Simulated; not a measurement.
What PBE and PBE-QIDH cost for CuSiPH6

CuSiPH6 has 9 atoms, and is taken here as neutral and with spin multiplicity 3, which need not be its ground state. A run at the PBE-QIDH/def2-mTZVP level (95 basis functions) took 10 s, on 4 threads of an Arm Neoverse V2.

Neighbour distances: Cu–P 2.29 Å, Cu–Si 2.30 Å, P–H 1.42 Å, Si–H 1.51 Å. Single points, run with an electronic-structure code. Settings: unrestricted; no search from other starts. Each run used 4 threads of an Arm Neoverse V2.

Method     Basis                      Energy (hartree)  Wall time  Notes
PBE-D4     def2-TZVP (155 functions)  −2274.31018       7.5 s      started from an earlier run
r²SCAN-D4  def2-TZVP (155 functions)  −2274.80070       16 s       started from an earlier run
PBE0-D4    def2-TZVP (155 functions)  −2274.36046       15 s
PBE-QIDH   def2-mTZVP (95 functions)  −2273.85684       10 s       15 frozen orbitals; also forces

No ratio to PBE-D4/def2-TZVP is drawn for r²SCAN-D4/def2-TZVP, PBE0-D4/def2-TZVP or PBE-QIDH/def2-mTZVP, because of different settings or a start from an earlier run.

The PBE-QIDH/def2-mTZVP run was launched with:
    dft run in.yaml --threads 4 --pin off --events-out ev --progress --plain --max-ram 3916MiB

Times are wall-clock times, each measured once on a shared host, where other jobs can slow it. The times of the program are those of a development build of December 2026. Results belong to these settings; their convergence is not shown here.
